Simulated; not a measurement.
# Timings for AlBSi2H5F: MP2 and CCSD(T)

AlBSi2H5F has 10 atoms, and is taken here as neutral and with spin multiplicity 1. A run at the CCSD(T)/def2-SVP level (107 basis functions) took 4.5 s, on 2 threads of an Intel Xeon 6975P-C (Granite Rapids). Every run below took under ten seconds.

Neighbour distances include: Si–Si 2.48 Å, Al–Si 2.43 to 2.82 Å, Al–F 1.67 Å, B–Si 1.92 Å. Single points, run with an electronic-structure code. Each run used 2 threads of an Intel Xeon 6975P-C (Granite Rapids).

| Method | Basis | Energy (hartree) | Correlation energy (hartree) | Wall time | Notes |
| --- | --- | --- | --- | --- | --- |
| MP2 | def2-TZVPP (258 functions) | −947.56450 | −0.67985 | 4.8 s | 17 frozen orbitals |
| CCSD(T) | def2-SVP (107 functions) | −947.05017 | −0.60937 | 4.5 s | 17 frozen orbitals |

No cost ratio is given, since the runs differ in settings.

The CCSD(T)/def2-SVP run was launched with `dft run input.yaml --threads 2 --pin off --max-ram 4350MiB --events-out events.jsonl --progress --plain --runs-dir runs`.

Times are wall-clock times, each measured once on a host shared with other jobs, which makes it rough. The times of the program are those of a development build of December 2026. Unless noted, its times include a search for a lower state from other starts. The results hold for the settings shown, and need not be converged.
